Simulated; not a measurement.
# GaHF2: results and run times by method

GaHF2 has 4 atoms, and is taken here with a charge of +1 and with spin multiplicity 2. A run at the CCSDT(Q)/cc-pVTZ level (117 basis functions) needed 3.6 min, on one NVIDIA H100 GPU and 2 threads of an AMD EPYC 7R13 (Zen 3). Every run below took under five minutes.

Neighbour distances: Ga–F 1.74 Å, Ga–H 1.54 Å. Single points, run with an electronic-structure code.

| Method | Basis | Energy (hartree) | Correlation energy (hartree) | Wall time | Hardware | Notes |
| --- | --- | --- | --- | --- | --- | --- |
| PBE | cc-pVTZ (117 functions) | −2124.39408 | – | 3.1 s | 1 × NVIDIA H100 + 2 threads, AMD EPYC 7R13 (Zen 3) | unrestricted |
| r²SCAN | cc-pVTZ (117 functions) | −2124.77763 | – | 7.5 s | 1 × NVIDIA H100 + 2 threads, AMD EPYC 7R13 (Zen 3) | unrestricted |
| HF | cc-pVTZ (117 functions) | −2122.44187 | – | 16 s | 1 thread, AMD EPYC 7R13 (Zen 3) | unrestricted |
| B3LYP | cc-pVTZ (117 functions) | −2124.90964 | – | 2.1 s | 1 × NVIDIA H100 + 2 threads, AMD EPYC 7R13 (Zen 3) | unrestricted |
| PBE0 | cc-pVTZ (117 functions) | −2124.41125 | – | 2.7 s | 1 × NVIDIA H100 + 2 threads, AMD EPYC 7R13 (Zen 3) | unrestricted |
| ωB97M-V | cc-pVTZ (117 functions) | −2124.69347 | – | 3.9 s | 1 × NVIDIA H100 + 2 threads, AMD EPYC 7R13 (Zen 3) | unrestricted |
| B2PLYP | cc-pVTZ (117 functions) | −2124.34164 | – | 12 s | 1 × NVIDIA H100 + 2 threads, AMD EPYC 7R13 (Zen 3) | 16 frozen orbitals; unrestricted |
| MP2 | 6-31G* (67 functions) | −2122.39050 | −0.35409 | 13 s | 1 thread, Arm Neoverse V2 | 16 frozen orbitals; restricted open-shell; also forces |
| RPA@PBE | cc-pVTZ (117 functions) | −2123.28193 | −0.93442 | 6.0 s | 1 × NVIDIA H100 + 2 threads, AMD EPYC 7R13 (Zen 3) | 16 frozen orbitals; unrestricted |
| CCSD(T) | cc-pVTZ (117 functions) | −2123.02445 | −0.59764 | 14 s | 1 × NVIDIA H100 + 2 threads, AMD EPYC 7R13 (Zen 3) | 16 frozen orbitals; unrestricted |
| CCSDT(Q) | cc-pVTZ (117 functions) | −2123.02695 | −0.60012 | 3.6 min | 1 × NVIDIA H100 + 2 threads, AMD EPYC 7R13 (Zen 3) | 16 frozen orbitals; unrestricted |

No ratio to PBE/cc-pVTZ is drawn for the higher levels, because of different hardware or settings or searches for a lower state. Some correlated runs don't start from the lowest Hartree–Fock determinant. CCSDT(Q)/cc-pVTZ lies 2.50 millihartree below CCSD(T)/cc-pVTZ. The T1 diagnostic reaches 0.047, so coupled cluster is less dependable here than usual.

The CCSDT(Q)/cc-pVTZ run was launched with `dft run in.yaml --threads 2 --pin off --events-out ev --progress --plain --max-ram 24576MiB --backend cuda --devices 0, --max-vram 18GiB`.

Times are wall-clock times, each measured once on a host shared with other jobs, which makes it rough. Other jobs may have used the GPU too. The program was a development build of December 2026, and later builds may differ in speed. Unless noted, its times include a search for a lower state from other starts. Results belong to these settings; their convergence is not shown here.
